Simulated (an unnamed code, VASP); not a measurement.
# What r²SCAN cost for Ca2OsH6

The system is a crystal of composition Ca2OsH6. A relaxation of cell and atoms at the r²SCAN+rVV10 level (9 atoms, 6×6×6 k mesh) took 62 min in VASP, with 1 MPI rank on an AMD EPYC (Zen 5).

Starting cell: 9 atoms, space group Cmmm, edges of 5.029, 5.029 and 4.145 Å, angles of 90°, 90° and 95.7°, 11.59 Å³ per atom. Relaxation of cell and atoms, run with VASP 6.6.1. Settings: plane waves to 660 eV with PAW (Ca_sv, H, Os); a 6×6×6 k mesh; no spin polarisation. r²SCAN+rVV10 took 62 min with 1 MPI rank on an AMD EPYC (Zen 5). Result: relaxed volume 11.79 Å³/atom, gap 0.08 eV.

The time of r²SCAN+rVV10 includes a first relaxation with PBE, which took 13 min.

Starting cell: 9 atoms, space group C222, edges of 4.289, 4.289 and 5.932 Å, angles of 90°, 90° and 120°, 10.50 Å³ per atom. Relaxation of cell and atoms, run with the unnamed code. Further output: fields on a grid. Settings: plane waves to 420 eV with PAW; a 6×6×4 k mesh; no spin polarisation; PBEsol. Result: relaxed volume 11.59 Å³/atom, no gap.

Each step of the r²SCAN+rVV10 run was launched with `mpirun -np 1 vasp_std > vasp.out`.

Times are wall-clock times, each measured once on a shared host, where other jobs can slow it. Gaps are read on the k mesh, which can miss the band edges. Results belong to these settings; their convergence is not shown here.
